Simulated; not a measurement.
# What PBE and CCSD(T) cost for CH3Na

CH3Na has 5 atoms, and is taken here with a charge of +1 and with spin multiplicity 2. A run at the CCSD(T)/def2-QZVPP level (205 basis functions) finished in 3.0 s, on one NVIDIA H100 GPU and 2 threads of an AMD EPYC 7R13 (Zen 3).

Neighbour distances: Na–C 2.30 Å, C–H 1.09 Å. Single points, run with an electronic-structure code. Settings: unrestricted.

| Method | Basis | Energy (hartree) | Correlation energy (hartree) | Wall time | Hardware | Notes |
| --- | --- | --- | --- | --- | --- | --- |
| PBE-D4 | def2-TZVPP (105 functions) | −201.75537 | – | 1.0 s | 2 threads, AMD EPYC 7R13 (Zen 3) |  |
| r²SCAN-D4 | def2-TZVPP (105 functions) | −201.88398 | – | 1.8 s | 2 threads, AMD EPYC 7R13 (Zen 3) |  |
| B3LYP-D4 | def2-TZVPP (105 functions) | −201.95395 | – | 1.2 s | 2 threads, AMD EPYC 7R13 (Zen 3) |  |
| PBE0-D4 | def2-TZVPP (105 functions) | −201.78248 | – | 0.91 s | 2 threads, AMD EPYC 7R13 (Zen 3) |  |
| ωB97M-V | def2-TZVPP (105 functions) | −201.88651 | – | 3.9 s | 2 threads, AMD EPYC 7R13 (Zen 3) |  |
| B2PLYP | def2-TZVPP (105 functions) | −201.82615 | – | 1.4 s | 2 threads, AMD EPYC 7R13 (Zen 3) | 2 frozen orbitals |
| CCSD(T) | def2-TZVPP (105 functions) | −201.59681 | −0.35182 | 7.5 s | 2 threads, AMD EPYC 7R13 (Zen 3) | 2 frozen orbitals |
| CCSD(T) | def2-QZVPP (205 functions) | −201.64170 | −0.38763 | 3.0 s | 1 × NVIDIA H100 + 2 threads, AMD EPYC 7R13 (Zen 3) | 2 frozen orbitals |

No ratio to PBE-D4/def2-TZVPP is drawn for the higher levels, because of different hardware or settings or searches for a lower state.

Neighbour distances: Na–C 2.30 Å, C–H 1.09 Å. Single points, computed with an electronic-structure code. Settings: cc-pVTZ (106 functions); unrestricted. Each run used 1 thread of an AMD EPYC 9R45 (Zen 5).

| Method | Energy (hartree) | Correlation energy (hartree) | Wall time | Notes |
| --- | --- | --- | --- | --- |
| PBE | −201.75848 | – | 3.9 s |  |
| HF | −201.24972 | – | 1.4 s |  |
| MP2 | −201.41945 | −0.16974 | 1.5 s | 2 frozen orbitals |

No ratio to PBE is drawn for MP2, because of searches for a lower state.

The CCSD(T)/def2-QZVPP run was launched with `dft run in.yaml --threads 2 --pin off --events-out ev --progress --plain --max-ram 22528MiB --backend cuda --devices 0, --max-vram 18GiB`.

Times are wall-clock times, each measured once on a host shared with other jobs, which makes it rough. Other jobs may have used the GPU too. The times of the program are those of a development build of December 2026. Unless noted, its times include a search for a lower state from other starts. The results hold for the settings shown, and need not be converged.
